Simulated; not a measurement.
# C6H5F3Ti at 3 levels of theory: results, times and hardware

C6H5F3Ti has 15 atoms, and is taken here with a charge of −1 and with spin multiplicity 2. A run at the PBE0-D4/def2-SVP level (182 basis functions) finished in 16 s, on 4 threads of an Arm Neoverse V1.

Neighbour distances: Ti–F 1.74 to 1.75 Å, Ti–C 2.03 Å, C–C 1.40 to 1.41 Å, C–H 1.09 to 1.10 Å. Single points, computed with an electronic-structure code. Settings: def2-SVP (182 functions); unrestricted; no search from other starts. Hardware for each run: 4 threads of an Arm Neoverse V1.
- PBE-D4 (started from an earlier run): 6.0 s; energy −1379.60889 hartree
- HF (started from an earlier run): 7.0 s; energy −1376.57546 hartree
- PBE0-D4: 16 s; energy −1379.63586 hartree

No ratio to PBE-D4 is drawn for PBE0-D4, since the runs differ in settings. The highest filled level lies above zero in at least one run, where the extra charge is then held only by the finite basis. ⟨S²⟩ of the unrestricted determinant reaches 1.22, against 0.75 for a pure spin state.

The PBE0-D4 run was launched with `dft run in.yaml --threads 4 --pin off --events-out ev --progress --plain --max-ram 4787MiB`.

Times are wall-clock times, each measured once on a host shared with other jobs, which makes it rough. The program was a development build of December 2026, and later builds may differ in speed. Results belong to these settings; their convergence is not shown here.
